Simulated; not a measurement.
# C12H8CrO5: results and run times by method

C12H8CrO5 has 26 atoms, and is taken here as neutral and with spin multiplicity 3, which need not be its ground state. A run at the PBE0-D4/def2-TZVP level (620 basis functions) finished in 15 s, on one NVIDIA H100 GPU and 2 threads of an AMD EPYC 7R13 (Zen 3). Every run below took under a minute.

Neighbour distances: Cr–O 1.57 to 1.88 Å, C–O 1.34 Å, C–C 1.40 to 1.43 Å, C–H 1.10 Å. Single points, computed with an electronic-structure code. Settings: def2-TZVP (620 functions); unrestricted; no search from other starts; density fitting. Hardware for each run: one NVIDIA H100 GPU and 2 threads of an AMD EPYC 7R13 (Zen 3).

| Method | Energy (hartree) | Wall time | Notes |
| --- | --- | --- | --- |
| PBE-D4 | −1882.01811 | 12 s | started from an earlier run |
| r²SCAN-D4 | −1882.70436 | 9.5 s | started from an earlier run |
| PBE0-D4 | −1881.95570 | 15 s |  |

No ratio to PBE-D4 is drawn for r²SCAN-D4 or PBE0-D4, because of different settings or a start from an earlier run.

The PBE0-D4 run was launched with `dft run in.yaml --threads 2 --pin off --events-out ev --progress --plain --max-ram 32768MiB --backend cuda --devices 0, --max-vram 18GiB`.

Each time is the wall time of a single run on a shared host, where other jobs can slow it. Other jobs may have used the GPU too. The program was a development build of December 2026, and later builds may differ in speed. The results hold for the settings shown, and need not be converged.
